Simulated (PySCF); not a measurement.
# What PBE0 and B3LYP cost for C3H4BNO2

C3H4BNO2 (SMILES N#CB1OCCO1) has 11 atoms, and is taken here as neutral and with spin multiplicity 1. A run at the B3LYP/def2-TZVP level (241 basis functions) took 24 s in PySCF, on 1 thread of an Arm Neoverse N1. Every run below took under a minute.

Neighbour distances include: C–O 1.42 Å, C–N 1.16 Å, B–O 1.35 Å, C–C 1.55 Å. NMR calculation with field gradients, computed with PySCF 2.14.0 (with in-house routines). Settings: pcSseg-1 (139 functions); density fitting; continuum solvent, chloroform. PBE0 took 23 s on 1 thread of an Arm Neoverse N1. Result: mean C shielding 96.2 ppm, mean H shielding 26.75 ppm, HOMO–LUMO gap 7.26 eV.

The geometry is the same as above. Single point, run with PySCF 2.14.0 (with in-house routines). Settings: def2-TZVP (241 functions); density fitting; continuum solvent, chloroform. B3LYP took 24 s on 1 thread of an Arm Neoverse N1. Result: energy −347.00599 hartree, HOMO–LUMO gap 6.75 eV, dipole 6.79 D.

Times are wall-clock times, each measured once on a shared host, where other jobs can slow it. Results belong to these settings; their convergence is not shown here.
